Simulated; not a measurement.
# What r²SCAN and PBE0 cost for C5H9FS

C5H9FS (SMILES FC1(S)CCCC1) has 16 atoms, and is taken here as neutral and with spin multiplicity 3, which need not be its ground state. A run at the PBE0/def2-SVPD level (222 basis functions) took 41 s, on 2 threads of an Arm Neoverse N1. Every run below took under a minute.

Neighbour distances include: C–S 1.82 Å, C–F 1.40 Å, C–C 1.52 to 1.56 Å, S–H 1.35 Å. Single point, computed with an electronic-structure code. Settings: def2-SVPD (222 functions); unrestricted. PBE0 took 41 s on 2 threads of an Arm Neoverse N1. Result: energy −693.00841 hartree.

Another geometry was used too. Neighbour distances include: C–S 1.84 Å, C–F 1.38 Å, C–C 1.52 to 1.54 Å, S–H 1.33 Å. Single point, run with an electronic-structure code. Settings: def2-SVP (147 functions); unrestricted; no search from other starts. r²SCAN-D4 took 15 s on 2 threads of an Arm Neoverse N1. Result: energy −693.25262 hartree.

The PBE0/def2-SVPD run was launched with `dft run input.yaml --threads 2 --pin off --max-ram 5220MiB --events-out events.jsonl --progress --plain --runs-dir runs`.

Each time is the wall time of a single run on a shared host, where other jobs can slow it. The times of the program are those of a development build of December 2026. Unless noted, its times include a search for a lower state from other starts. The results hold for the settings shown, and need not be converged.
